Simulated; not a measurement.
# What PBE and RPA@PBE cost for C13H24S3Ti

C13H24S3Ti has 41 atoms, and is taken here as neutral and with spin multiplicity 1. A run at the RPA@PBE/def2-SVP level (387 basis functions) took 11 s, on one NVIDIA H100 GPU and 2 threads of an AMD EPYC 7R13 (Zen 3), building on an earlier run. Every run below took under a minute.

Neighbour distances include: Ti–S 2.30 to 2.35 Å, Ti–C 2.36 to 2.74 Å, C–S 1.83 Å, C–C 1.42 to 1.50 Å. Single points, computed with an electronic-structure code. Settings: no search from other starts. Hardware for each run: one NVIDIA H100 GPU and 2 threads of an AMD EPYC 7R13 (Zen 3).

| Method | Basis | Energy (hartree) | Correlation energy (hartree) | HOMO–LUMO gap (eV) | Dipole (D) | Wall time | Notes |
| --- | --- | --- | --- | --- | --- | --- | --- |
| PBE-D4 | def2-SVP (387 functions) | −2551.83286 | – | 2.24 | – | 9.5 s | started from an earlier run |
| r²SCAN-D4 | def2-TZVP (703 functions) | −2553.87827 | – | 2.48 | 2.88 | 17 s | density fitting; started from an earlier run; also forces |
| HF | STO-3G (134 functions) | −2519.84820 | – | 11.85 | – | 6.5 s |  |
| PBE0-D4 | def2-SVP (387 functions) | −2552.02133 | – | 4.03 | – | 8.0 s | started from an earlier run |
| MP2 | def2-SVP (387 functions) | −2549.12737 | −2.63469 | – | – | 9.5 s | 33 frozen orbitals; started from an earlier run |
| RPA@PBE | def2-SVP (387 functions) | −2550.52353 | −4.20852 | – | – | 11 s | 33 frozen orbitals; started from an earlier run |

No ratio to PBE-D4/def2-SVP is drawn for the higher levels, because of different settings or a start from an earlier run.

The RPA@PBE/def2-SVP run was launched with `dft run in.yaml --threads 2 --pin off --events-out ev --progress --plain --max-ram 32768MiB --backend cuda --devices 0, --max-vram 18GiB`.

Each time is the wall time of a single run on a host shared with other jobs, which makes it rough. Other jobs may have used the GPU too. The times of the program are those of a development build of December 2026. Results belong to these settings; their convergence is not shown here.
